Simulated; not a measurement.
How long does CCSD(T) take for C2H12AlNSi2?

C2H12AlNSi2 has 18 atoms, and is taken here as neutral and with spin multiplicity 1. A run at the CCSD(T)/def2-SVP level (156 basis functions) took 24 s, on 4 threads of an Arm Neoverse V1. Every run below took under a minute.

Neighbour distances include: Al–Si 2.75 Å, Si–N 1.81 to 1.87 Å, Si–C 1.85 Å, Al–N 2.12 Å. Single points, run with an electronic-structure code. Each run used 4 threads of an Arm Neoverse V1.

Method   Basis                       Energy (hartree)  Correlation energy (hartree)  Wall time  Notes
MP2      def2-TZVPP (387 functions)  −957.99259        −0.91277                      12 s       18 frozen orbitals
CCSD(T)  def2-SVP (156 functions)    −957.48712        −0.84767                      24 s       18 frozen orbitals

No ratio is drawn from the two times, since the runs differ in settings.

Another geometry was used too. Neighbour distances include: Al–Si 2.72 Å, Si–N 1.76 to 1.82 Å, Si–C 1.89 Å, Al–N 2.14 Å. Single point, computed with an electronic-structure code. Settings: def2-SVP (156 functions); no search from other starts. r²SCAN-D4 took 2.7 s on 4 threads of an Arm Neoverse V1. Result: energy −959.11114 hartree.

The CCSD(T)/def2-SVP run was launched with:
    dft run input.yaml --threads 4 --pin off --max-ram 7830MiB --events-out events.jsonl --progress --plain --runs-dir runs

Each time is the wall time of a single run on a host shared with other jobs, which makes it rough. The times of the program are those of a development build of December 2026. Unless noted, its times include a search for a lower state from other starts. Results belong to these settings; their convergence is not shown here.
